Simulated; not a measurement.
# Timings for CH5GaO: HF and r²SCAN

CH5GaO (SMILES C=[O+][GaH3-]) has 8 atoms, and is taken here as neutral and with spin multiplicity 1. A run at the r²SCAN-D4/def2-SVP level (85 basis functions) took 3.6 s, on 2 threads of an Intel Xeon at 2.5 GHz (Skylake/Cascade Lake). Every run below took under ten seconds.

Neighbour distances: Ga–O 1.96 Å, C–O 1.22 Å, Ga–H 1.55 Å, C–H 1.10 Å. Single points, run with an electronic-structure code. Each run used 2 threads of an Intel Xeon at 2.5 GHz (Skylake/Cascade Lake).

| Method | Basis | Energy (hartree) | Wall time | Notes |
| --- | --- | --- | --- | --- |
| r²SCAN-D4 | def2-SVP (85 functions) | −2040.72340 | 3.6 s | no search from other starts |
| HF | STO-3G (33 functions) | −2014.97828 | 1.1 s |  |

No cost ratio is given, since the runs differ in settings.

The r²SCAN-D4/def2-SVP run was launched with `dft run input.yaml --threads 2 --pin off --max-ram 4350MiB --events-out events.jsonl --progress --plain --runs-dir runs`.

Each time is the wall time of a single run on a host shared with other jobs, which makes it rough. The program was a development build of December 2026, and later builds may differ in speed. Unless noted, its times include a search for a lower state from other starts. Results belong to these settings; their convergence is not shown here.
